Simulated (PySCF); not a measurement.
# The cost of calculations on PF2

PF2 has 3 atoms, and is taken here with a charge of −1 and with spin multiplicity 1. A run at the CCSD(T)/def2-TZVPPD level (128 basis functions) finished in 2.5 min in PySCF, on 1 thread of an Intel Xeon at 2.5 GHz (Skylake/Cascade Lake).

Neighbour distances: P–F 1.68 Å. Single points, run with PySCF 2.14.0. Settings: def2-TZVPPD (128 functions); density fitting. Each one ran with 1 thread of an Intel Xeon at 2.5 GHz (Skylake/Cascade Lake).

| Method | Energy (hartree) | Correlation energy (hartree) | HOMO–LUMO gap (eV) | Wall time | Notes |
| --- | --- | --- | --- | --- | --- |
| PBE-D4 | −540.85147 | – | 1.62 | 12 s |  |
| SVWN5 | −538.68627 | – | 1.58 | 8.1 s |  |
| r²SCAN-D4 | −541.07887 | – | 2.13 | 16 s |  |
| B3LYP-D4 | −541.21592 | – | 3.03 | 9.3 s |  |
| PBE0-D4 | −540.86999 | – | 3.43 | 8.7 s |  |
| ωB97M-V | −541.13047 | – | 6.05 | 50 s |  |
| B2PLYP | −540.96682 | – | – | 9.0 s | 7 frozen orbitals |
| CCSD(T) | −540.43763 | −0.69521 | – | 2.5 min | 7 frozen orbitals |

At the same numerical settings on the same kind of machine, ωB97M-V took about 4.3 times as long as PBE-D4, B2PLYP about 0.77 times and CCSD(T) about 13 times. A ratio under one can come from fewer iterations or a quieter host. The highest filled level lies above zero in at least one run, where the extra charge is then held only by the finite basis.

The CCSD(T) run was launched with `python input.py`.

Times are wall-clock times, each measured once on a host shared with other jobs, which makes it rough. Results belong to these settings; their convergence is not shown here.
